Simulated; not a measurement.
C2H6AlClO: results and run times by method

C2H6AlClO (SMILES [CH3][Al]([Cl])[CH2]O) has 11 atoms, and is taken here as neutral and with spin multiplicity 1. A run at the CCSD(T)/def2-SVP level (108 basis functions) took 25 s, on 2 threads of an Intel Xeon at 2.5 GHz (Skylake/Cascade Lake). Every run below took under a minute.

Neighbour distances include: Al–Cl 2.13 Å, Al–C 1.95 to 1.98 Å, C–O 1.44 Å, O–H 0.97 Å. Single points, computed with an electronic-structure code. Each run used 2 threads of an Intel Xeon at 2.5 GHz (Skylake/Cascade Lake).

Method   Basis                       Energy (hartree)  Correlation energy (hartree)  Wall time  Notes
MP2      def2-TZVPP (261 functions)  −856.51660        −0.85630                      21 s       13 frozen orbitals
CCSD(T)  def2-SVP (108 functions)    −855.97058        −0.73466                      25 s       13 frozen orbitals

No cost ratio is given, since the runs differ in settings.

The CCSD(T)/def2-SVP run was launched with:
    dft run input.yaml --threads 2 --pin off --max-ram 5220MiB --events-out events.jsonl --progress --plain --runs-dir runs

Each time is the wall time of a single run on a shared host, where other jobs can slow it. The times of the program are those of a development build of December 2026. Unless noted, its times include a search for a lower state from other starts. The results hold for the settings shown, and need not be converged.
